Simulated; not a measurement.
# C5H11BSi: results and run times by method

C5H11BSi (SMILES CC1=C(B[SiH3])CC1) has 18 atoms, and is taken here as neutral and with spin multiplicity 1. A run at the r²SCAN-D4/def2-SVP level (157 basis functions) needed 2.1 s, on 4 threads of an Arm Neoverse V1. Every run below took under ten seconds.

Neighbour distances include: B–Si 1.96 Å, C–C 1.36 to 1.55 Å, B–C 1.52 Å, Si–H 1.47 to 1.48 Å. Single points, computed with an electronic-structure code. Each one ran with 4 threads of an Arm Neoverse V1.
- r²SCAN-D4 (def2-SVP, 157 functions; no search from other starts): 2.1 s; energy −510.99684 hartree
- HF (STO-3G, 50 functions): 0.22 s; energy −503.35710 hartree

No cost ratio is given, since the runs differ in settings.

The r²SCAN-D4/def2-SVP run was launched with `dft run input.yaml --threads 4 --pin off --max-ram 7830MiB --events-out events.jsonl --progress --plain --runs-dir runs`.

Times are wall-clock times, each measured once on a shared host, where other jobs can slow it. The program was a development build of December 2026, and later builds may differ in speed. Unless noted, its times include a search for a lower state from other starts. Results belong to these settings; their convergence is not shown here.
